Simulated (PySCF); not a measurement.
The cost of calculations on C9H11F3

C9H11F3 (SMILES C#CC1CCC(C(F)(F)F)CC1) has 23 atoms, and is taken here as neutral and with spin multiplicity 1. An NMR calculation at the B3LYP/pcSseg-1 level (259 basis functions) finished in 69 s in PySCF, on 1 thread of an Arm Neoverse V2.

Neighbour distances: C–F 1.34 Å, C–C 1.21 to 1.54 Å, C–H 1.07 to 1.11 Å. NMR calculations, computed with PySCF 2.14.0 (with in-house routines). Settings: pcSseg-1 (259 functions); density fitting. Each run used 1 thread of an Arm Neoverse V2.

Method  Mean C shielding (ppm)  Mean H shielding (ppm)  HOMO–LUMO gap (eV)  Wall time  Notes
B3LYP   125.0                   29.65                   8.07                69 s
PBE0    131.2                   29.54                   8.58                69 s       also field gradients

No ratio is drawn from the two times, since the runs differ in settings.

Times are wall-clock times, each measured once on a shared host, where other jobs can slow it. The results hold for the settings shown, and need not be converged.
